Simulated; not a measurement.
# What PBE and CCSD(T) cost for C4H10Ge

C4H10Ge has 15 atoms, and is taken here with a charge of +1 and with spin multiplicity 2. A run at the CCSD(T)/def2-TZVPP level (312 basis functions) took 51 s, on one NVIDIA H100 GPU and 2 threads of an AMD EPYC 7R13 (Zen 3). Every run below took under a minute.

Neighbour distances: Ge–C 2.00 to 2.01 Å, C–C 1.52 to 1.53 Å, C–H 1.09 to 1.10 Å. Single points, run with an electronic-structure code. Settings: unrestricted. Each one ran with one NVIDIA H100 GPU and 2 threads of an AMD EPYC 7R13 (Zen 3).

| Method | Basis | Energy (hartree) | Correlation energy (hartree) | Wall time | Notes |
| --- | --- | --- | --- | --- | --- |
| PBE-D4 | def2-TZVPP (312 functions) | −2234.65290 | – | 14 s |  |
| r²SCAN-D4 | def2-TZVPP (312 functions) | −2235.07396 | – | 20 s |  |
| B3LYP-D4 | def2-TZVPP (312 functions) | −2235.25782 | – | 13 s |  |
| PBE0-D4 | def2-TZVPP (312 functions) | −2234.73159 | – | 15 s |  |
| ωB97M-V | def2-TZVPP (312 functions) | −2234.96650 | – | 17 s |  |
| B2PLYP | def2-TZVPP (312 functions) | −2234.65639 | – | 17 s | 13 frozen orbitals |
| MP2 | def2-QZVPP (617 functions) | −2233.68939 | −1.21769 | 27 s | 13 frozen orbitals |
| CCSD(T) | def2-TZVPP (312 functions) | −2233.42561 | −1.00304 | 51 s | 13 frozen orbitals |

No ratio to PBE-D4/def2-TZVPP is drawn for the higher levels, because of different settings or searches for a lower state. A busy host probably lengthened several of these runs.

The CCSD(T)/def2-TZVPP run was launched with `dft run in.yaml --threads 2 --pin off --events-out ev --progress --plain --max-ram 32768MiB --backend cuda --devices 0, --max-vram 18GiB`.

Each time is the wall time of a single run on a host shared with other jobs, which makes it rough. Other jobs may have used the GPU too. The times of the program are those of a development build of December 2026. Unless noted, its times include a search for a lower state from other starts. The results hold for the settings shown, and need not be converged.
